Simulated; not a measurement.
# C5H6BClO at 3 levels of theory: results, times and hardware

C5H6BClO (SMILES COC1=CC=CB1Cl) has 14 atoms, and is taken here as neutral and with spin multiplicity 1. A run at the CCSD(T)/def2-SVP level (146 basis functions) needed 68 s, on 2 threads of an Arm Neoverse V2. Every run below took under five minutes.

Neighbour distances include: B–Cl 1.76 Å, C–O 1.35 to 1.42 Å, C–C 1.37 to 1.49 Å, B–C 1.54 to 1.64 Å. Single points, computed with an electronic-structure code. Each one ran with 2 threads of an Arm Neoverse V2.

| Method | Basis | Energy (hartree) | Correlation energy (hartree) | Wall time | Notes |
| --- | --- | --- | --- | --- | --- |
| MP2 | def2-TZVPP (343 functions) | −753.28786 | −1.30907 | 20 s | 12 frozen orbitals |
| CCSD(T) | def2-SVP (146 functions) | −752.64846 | −1.15157 | 68 s | 12 frozen orbitals |

No ratio is drawn from the two times, since the runs differ in settings.

Another geometry was used too. Neighbour distances include: B–Cl 1.69 Å, C–O 1.36 to 1.41 Å, C–C 1.35 to 1.47 Å, B–C 1.56 to 1.61 Å. Single point, computed with an electronic-structure code. Settings: def2-SVP (146 functions); no search from other starts. r²SCAN-D4 took 3.6 s on 2 threads of an Arm Neoverse V2. Result: energy −753.83593 hartree, HOMO–LUMO gap 1.44 eV.

The CCSD(T)/def2-SVP run was launched with `dft run input.yaml --threads 2 --pin off --max-ram 5220MiB --events-out events.jsonl --progress --plain --runs-dir runs`.

Each time is the wall time of a single run on a host shared with other jobs, which makes it rough. The times of the program are those of a development build of December 2026. Unless noted, its times include a search for a lower state from other starts. Results belong to these settings; their convergence is not shown here.
